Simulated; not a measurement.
# Timings for C2H5BK: HF and r²SCAN

C2H5BK has 9 atoms, and is taken here as neutral and with spin multiplicity 2. A run at the r²SCAN-D4/def2-SVP level (91 basis functions) needed 7.5 s, on 2 threads of an Arm Neoverse N1. Every run below took under ten seconds.

Neighbour distances include: K–C 2.94 Å, C–C 1.40 Å, B–C 1.53 to 1.93 Å, C–H 1.08 to 1.09 Å. Single points, run with an electronic-structure code. Settings: unrestricted. Hardware for each run: 2 threads of an Arm Neoverse N1.
- r²SCAN-D4 (def2-SVP, 91 functions; no search from other starts): 7.5 s; energy −703.64731 hartree
- HF (STO-3G, 33 functions): 0.44 s; energy −695.06298 hartree

No cost ratio is given, since the runs differ in settings. ⟨S²⟩ of the unrestricted determinant reaches 1.08, against 0.75 for a pure spin state.

The r²SCAN-D4/def2-SVP run was launched with `dft run input.yaml --threads 2 --pin off --max-ram 4350MiB --events-out events.jsonl --progress --plain --runs-dir runs`.

Each time is the wall time of a single run on a host shared with other jobs, which makes it rough. The program was a development build of December 2026, and later builds may differ in speed. Unless noted, its times include a search for a lower state from other starts. Results belong to these settings; their convergence is not shown here.
